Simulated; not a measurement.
# Sn3P4: results and run times by method

The system is a crystal of composition Sn3P4. A run at the r²SCAN level (7 atoms, 6×6×6 k mesh) finished in 21 s, on 1 thread of an Intel Xeon at 2.7 GHz. Every run below took under a minute.

Cell: 7 atoms, space group P-43m, edges of 5.649 Å, angles of 90°, 25.75 Å³ per atom. Single points with forces and stress, computed with an electronic-structure code. Settings: no spin polarisation. Each run used 1 thread of an Intel Xeon at 2.7 GHz.

| Method | Basis | k mesh | Gap (eV) | Pressure (GPa) | Largest force (eV/Å) | Wall time |
| --- | --- | --- | --- | --- | --- | --- |
| PBE | PAW, 420 eV | 4×4×4 | 0.88 | 0.0 | 0.016 | 5.2 s |
| r²SCAN | PAW, 500 eV | 6×6×6 | 1.05 | −1.7 | 0.302 | 21 s |

No ratio is drawn from the two times, since the runs differ in settings.

The r²SCAN run was launched with `dft run input.yaml --threads 1 --pin off --max-ram 2560MiB --backend cpu --events-out ev --progress --plain --runs-dir out`.

Times are wall-clock times, each measured once on a shared host, where other jobs can slow it. The times of the program are those of a development build of December 2026. Gaps are read on the k mesh, which can miss the band edges. The results hold for the settings shown, and need not be converged.
